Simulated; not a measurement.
# How long does r²SCAN take for C2H8BSi?

C2H8BSi (SMILES B[SiH2].[CH2][CH2]) has 12 atoms, and is taken here as neutral and with spin multiplicity 2. A run at the r²SCAN-D4/def2-SVP level (100 basis functions) needed 3.3 s, on 2 threads of an Arm Neoverse V2.

Neighbour distances include: B–Si 1.88 Å, C–C 1.32 Å, Si–H 1.47 Å, C–H 1.08 Å. No bond of normal length joins C2H4 and BSiH4, which come within 3.21 Å. Single points, run with an electronic-structure code. Settings: unrestricted. Hardware for each run: 2 threads of an Arm Neoverse V2.
- r²SCAN-D4 (def2-SVP, 100 functions; no search from other starts): 3.3 s; energy −394.97696 hartree
- HF (STO-3G, 32 functions): 0.28 s; energy −389.28992 hartree

No cost ratio is given, since the runs differ in settings. ⟨S²⟩ of the unrestricted determinant reaches 1.01, against 0.75 for a pure spin state.

The r²SCAN-D4/def2-SVP run was launched with `dft run input.yaml --threads 2 --pin off --max-ram 4350MiB --events-out events.jsonl --progress --plain --runs-dir runs`.

Times are wall-clock times, each measured once on a host shared with other jobs, which makes it rough. The times of the program are those of a development build of December 2026. Unless noted, its times include a search for a lower state from other starts. Results belong to these settings; their convergence is not shown here.
